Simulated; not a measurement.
# The cost of calculations on CH3OSi

CH3OSi has 6 atoms, and is taken here as neutral and with spin multiplicity 2. A run at the CCSD(T)/def2-TZVPP level (146 basis functions) needed 20 s, on 2 threads of an Intel Xeon 6975P-C (Granite Rapids). Every run below took under a minute.

Neighbour distances: Si–O 1.52 Å, Si–C 1.89 Å, C–H 1.09 Å. Single points, computed with an electronic-structure code. Settings: def2-TZVPP (146 functions); unrestricted. Each run used 2 threads of an Intel Xeon 6975P-C (Granite Rapids).
- PBE-D4: 0.95 s; energy −404.38504 hartree
- r²SCAN-D4: 1.9 s; energy −404.57514 hartree
- B3LYP-D4: 1.4 s; energy −404.69007 hartree
- PBE0-D4: 1.2 s; energy −404.40826 hartree
- ωB97M-V: 3.8 s; energy −404.59379 hartree
- CCSD(T) (7 frozen orbitals): 20 s; energy −403.99428 hartree, correlation energy −0.55253 hartree

No ratio to PBE-D4 is drawn for the higher levels, because of different settings or searches for a lower state.

The CCSD(T) run was launched with `dft run in.yaml --threads 2 --pin off --events-out ev --progress --plain --max-ram 4352MiB`.

Each time is the wall time of a single run on a shared host, where other jobs can slow it. The times of the program are those of a development build of December 2026. Unless noted, its times include a search for a lower state from other starts. The results hold for the settings shown, and need not be converged.
